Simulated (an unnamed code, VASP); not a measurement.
# MgCl4 at 2 levels of theory: results, times and hardware

The system is a periodic cell of composition MgCl4. A run at the r²SCAN level (5 atoms, 12×12×12 k mesh) took 27 s in the unnamed code, on 1 thread of an AMD EPYC 9R45 (Zen 5).

Starting cell: 10 atoms, space group P1, edges of 3.635, 6.307 and 13.590 Å, angles of 90.6°, 86.9° and 90.5°, 31.11 Å³ per atom. Relaxation of cell and atoms, computed with VASP 6.6.1. Settings: plane waves to 600 eV with PAW (Cl, Mg); a 4×2×1 k mesh; no spin polarisation; PBE. Result: relaxed volume 32.74 Å³/atom, gap 2.49 eV.

Another cell: 5 atoms, space group R-3m, edges of 12.289 Å, angles of 17.6°, 29.48 Å³ per atom. Single point with forces and stress, run with the unnamed code. Settings: plane waves to 500 eV with PAW; a 12×12×12 k mesh; no spin polarisation. r²SCAN took 27 s on 1 thread of an AMD EPYC 9R45 (Zen 5). Result: gap 2.31 eV, pressure −1.0 GPa, largest force 0.225 eV/Å.

The r²SCAN run was launched with `dft run input.yaml --threads 1 --pin off --max-ram 2560MiB --backend cpu --events-out ev --progress --plain --runs-dir out`.

Each time is the wall time of a single run on a shared host, where other jobs can slow it. The times of the unnamed code are those of a development build of December 2026. Gaps are read on the k mesh, which can miss the band edges. The results hold for the settings shown, and need not be converged.
